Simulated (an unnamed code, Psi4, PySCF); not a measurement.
# The cost of calculations on C2H5Ga

C2H5Ga (SMILES C=[CH][GaH2]) has 8 atoms, and is taken here as neutral and with spin multiplicity 1. A run at the CCSD(T)/def2-TZVPP level (180 basis functions) took 27 s in the unnamed code, on 4 threads of an Arm Neoverse V2.

Neighbour distances: Ga–C 1.95 Å, C–C 1.33 Å, Ga–H 1.57 Å, C–H 1.09 Å. Single points, run with the unnamed code. Each run used 4 threads of an Arm Neoverse V2.

| Method | Basis | Energy (hartree) | Correlation energy (hartree) | HOMO–LUMO gap (eV) | Dipole (D) | Wall time | Notes |
| --- | --- | --- | --- | --- | --- | --- | --- |
| BLYP-D4 | def2-TZVPP (180 functions) | −2004.09191 | – | 4.17 | – | 1.1 s |  |
| revPBE-D4 | def2-TZVPP (180 functions) | −2003.90489 | – | 4.26 | – | 1.1 s |  |
| B97M-V | def2-TZVPP (180 functions) | −2003.68973 | – | 4.64 | – | 5.5 s |  |
| r²SCAN-D4 | def2-TZVPP (180 functions) | −2003.99065 | – | 4.68 | 0.90 | 2.8 s | also forces |
| CAM-B3LYP-D4 | def2-TZVPP (180 functions) | −2004.12866 | – | 8.59 | – | 1.9 s |  |
| HSE06-D4 | def2-TZVPP (180 functions) | −2003.69478 | – | 5.52 | – | 1.8 s |  |
| PBE0-D4 | def2-TZVPP (180 functions) | −2003.70082 | – | 6.29 | – | 1.4 s |  |
| B2PLYP | def2-TZVPP (180 functions) | −2003.61210 | – | – | – | 2.5 s | 11 frozen orbitals |
| MP2 | def2-QZVPP (353 functions) | −2002.75169 | −0.82692 | – | – | 9.0 s | 11 frozen orbitals |
| RPA@PBE | def2-TZVPP (180 functions) | −2002.75969 | −0.92736 | – | – | 2.2 s | 11 frozen orbitals |
| CCSD(T) | def2-TZVPP (180 functions) | −2002.48911 | −0.60849 | – | – | 27 s | 11 frozen orbitals |

At the same numerical settings on the same kind of machine, B2PLYP/def2-TZVPP took about 2.3 times as long as BLYP-D4/def2-TZVPP, RPA@PBE/def2-TZVPP about 2.1 times and CCSD(T)/def2-TZVPP about 26 times. No ratio to BLYP-D4/def2-TZVPP is drawn for r²SCAN-D4/def2-TZVPP or MP2/def2-QZVPP, since the runs differ in settings.

Neighbour distances: Ga–C 1.95 Å, C–C 1.33 Å, Ga–H 1.57 Å, C–H 1.09 Å. Single points, run with PySCF 2.14.0. Settings: def2-TZVPP (180 functions). Hardware for each run: 1 thread of an Arm Neoverse V1.

| Method | Energy (hartree) | Correlation energy (hartree) | HOMO–LUMO gap (eV) | Dipole (D) | Notes |
| --- | --- | --- | --- | --- | --- |
| PBE-D4 | −2003.64933 | – | 4.19 | 0.90 |  |
| r²SCAN-D4 | −2003.99065 | – | 4.68 | 0.90 |  |
| PBE0-D4 | −2003.70085 | – | 6.29 | 0.83 |  |
| B2PLYP | −2003.61211 | – | – | – | 11 frozen orbitals |
| MP2 | −2002.43957 | −0.55895 | – | – | 11 frozen orbitals |

No ratio to PBE-D4 is drawn for the higher levels, since the runs differ in settings.

Neighbour distances: Ga–C 1.95 Å, C–C 1.33 Å, Ga–H 1.57 Å, C–H 1.09 Å. Single points, computed with Psi4 1.11. Settings: density fitting. Each one ran with 2 threads of an AMD EPYC 7R43 (Zen 3).

| Method | Basis | Energy (hartree) | Correlation energy (hartree) | HOMO–LUMO gap (eV) | Dipole (D) | Notes |
| --- | --- | --- | --- | --- | --- | --- |
| PBE-D4 | def2-TZVPP (180 functions) | −2003.64940 | – | 4.19 | 0.90 |  |
| r²SCAN-D4 | def2-TZVPP (180 functions) | −2003.99072 | – | 4.68 | 0.89 |  |
| ωB97M-V | def2-TZVPP (180 functions) | −2003.90066 | – | 10.31 | 0.76 |  |
| MP2 | def2-QZVPP (353 functions) | −2002.75143 | −0.82676 | – | – | 11 frozen orbitals; density fitting for correlation |
| CCSD(T) | def2-TZVPP (180 functions) | −2002.48937 | −0.60884 | – | – | 11 frozen orbitals; density fitting for correlation |

No ratio to PBE-D4/def2-TZVPP is drawn for the higher levels, since the runs differ in settings.

The CCSD(T)/def2-TZVPP (unnamed code) run was launched with `dft run in.yaml --threads 4 --pin off --events-out ev --progress --plain --max-ram 10444MiB`.

Times are wall-clock times, each measured once on a shared host, where other jobs can slow it. The unnamed code was a development build of December 2026, and later builds may differ in speed. Unless noted, its times include a search for a lower state from other starts. Results belong to these settings; their convergence is not shown here.
